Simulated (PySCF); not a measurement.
C4H14BNO2 at 2 levels of theory: results, times and hardware

C4H14BNO2 (SMILES CB(O)O.CN(C)C) has 22 atoms, and is taken here as neutral and with spin multiplicity 1. A run at the PBE0-D3(BJ)/ma-def2-SVP level (214 basis functions) took 17 s in PySCF, on 1 thread of an Arm Neoverse V1.

Neighbour distances include: B–O 1.35 to 1.37 Å, C–N 1.45 Å, B–C 1.59 Å, O–H 0.96 to 0.99 Å. No bond of normal length joins CH5BO2 and C3H9N, which come within 1.77 Å. Single points, run with PySCF 2.14.0 (with in-house routines). Settings: ma-def2-SVP (214 functions); density fitting. Each run used 1 thread of an Arm Neoverse V1.

Method        Energy (hartree)  HOMO–LUMO gap (eV)  Dipole (D)  Wall time
PBE0-D3(BJ)   −390.30363        7.00                4.00        17 s
ωB97X-D3(BJ)  −390.91259        10.65               4.07        22 s

Each time is the wall time of a single run on a host shared with other jobs, which makes it rough. Results belong to these settings; their convergence is not shown here.
